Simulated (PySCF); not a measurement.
# Timings for C5H8FN: B3LYP and PBE0

C5H8FN (SMILES CN1C=C(F)CC1) has 15 atoms, and is taken here as neutral and with spin multiplicity 1. A TDDFT calculation at the PBE0/def2-SVPD level (207 basis functions) took 38 s in PySCF, on 1 thread of an Intel Xeon Platinum 8259CL (Cascade Lake).

Neighbour distances: C–F 1.35 Å, C–N 1.39 to 1.46 Å, C–C 1.33 to 1.54 Å, C–H 1.07 to 1.10 Å. TDDFT calculation with polarisability and fields on a grid, run with PySCF 2.14.0 (with in-house routines). Settings: def2-SVPD (207 functions); density fitting. PBE0 (6 singlets and 2 triplets) took 38 s on 1 thread of an Intel Xeon Platinum 8259CL (Cascade Lake). Result: lowest singlet excitation 4.92 eV, HOMO–LUMO gap 5.97 eV.

Neighbour distances: C–F 1.35 Å, C–N 1.39 to 1.46 Å, C–C 1.33 to 1.54 Å, C–H 1.07 to 1.10 Å. NMR calculation, computed with PySCF 2.14.0 (with in-house routines). Settings: pcSseg-1 (159 functions); density fitting. B3LYP took 25 s on 1 thread of an Arm Neoverse N1. Result: mean C shielding 98.7 ppm, mean H shielding 28.74 ppm, HOMO–LUMO gap 5.82 eV.

Times are wall-clock times, each measured once on a host shared with other jobs, which makes it rough. The results hold for the settings shown, and need not be converged.
